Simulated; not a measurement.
# What r²SCAN and CCSD(T) cost for C4H4N2O2

C4H4N2O2 (SMILES Nc1cncoc1=O) has 12 atoms, and is taken here as neutral and with spin multiplicity 1. A run at the CCSD(T)/def2-SVP level (132 basis functions) finished in 27 s, on 4 threads of an Arm Neoverse V1. Every run below took under a minute.

Neighbour distances include: C–O 1.21 to 1.38 Å, C–N 1.28 to 1.37 Å, C–C 1.38 to 1.47 Å, N–H 1.01 Å. Single points, computed with an electronic-structure code. Each run used 4 threads of an Arm Neoverse V1.
- MP2 (def2-TZVPP, 304 functions; 8 frozen orbitals): 8.1 s; energy −414.05588 hartree, correlation energy −1.48270 hartree
- CCSD(T) (def2-SVP, 132 functions; 8 frozen orbitals): 27 s; energy −413.36579 hartree, correlation energy −1.27508 hartree

No cost ratio is given, since the runs differ in settings.

Another geometry was used too. Neighbour distances include: C–O 1.21 to 1.36 Å, C–N 1.27 to 1.36 Å, C–C 1.37 to 1.47 Å, N–H 1.00 to 1.01 Å. Single point, run with an electronic-structure code. Settings: def2-SVP (132 functions); no search from other starts. r²SCAN-D4 took 1.8 s on 4 threads of an Arm Neoverse V1. Result: energy −414.25661 hartree.

The CCSD(T)/def2-SVP run was launched with `dft run input.yaml --threads 4 --pin off --max-ram 7830MiB --events-out events.jsonl --progress --plain --runs-dir runs`.

Times are wall-clock times, each measured once on a shared host, where other jobs can slow it. The times of the program are those of a development build of December 2026. Unless noted, its times include a search for a lower state from other starts. The results hold for the settings shown, and need not be converged.
